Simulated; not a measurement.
Zn16CO15: results and run times by method

The system is a supercell of composition Zn16CO15. A run at the HSE06 level (32 atoms, 1×1×1 shifted k mesh) took 67 s, on 8 threads of an Arm Neoverse V2, building on an earlier run. Every run below took under five minutes.

Cell: 32 atoms, edges of 6.560, 6.560 and 10.588 Å, angles of 90°, 90° and 120°, 12.33 Å³ per atom. Single points with forces, run with an electronic-structure code. Settings: a 1×1×1 shifted k mesh; no spin polarisation. Each one ran with 8 threads of an Arm Neoverse V2.

Method  Basis                         Gap (eV)  Largest force (eV/Å)  Wall time  Notes
PBE     PAW (an earlier set), 420 eV  0.14      0.021                 1.5 s      started from an earlier run; also populations and analysis of states
r²SCAN  PAW (an earlier set), 500 eV  0.34      0.201                 6.0 s
HSE06   PAW (an earlier set), 420 eV  1.30      0.599                 67 s       started from an earlier run; also populations and analysis of states

No ratio to PBE is drawn for r²SCAN or HSE06, because of different settings or a start from an earlier run. From PBE to HSE06 the gap goes from 0.14 to 1.30 eV. At one k point in this cell, the results of HSE06 may be off.

The HSE06 run was launched with:
    dft run input.yaml --threads 8 --pin off --max-ram 19783MiB --backend cpu --events-out ev --progress --plain --runs-dir out

Times are wall-clock times, each measured once on a host shared with other jobs, which makes it rough. The program was a development build of December 2026, and later builds may differ in speed. Gaps lie between the cell's highest filled and lowest empty level on the k mesh. The 1×1×1 mesh is coarse, and a denser one would cost more. The results hold for the settings shown, and need not be converged.
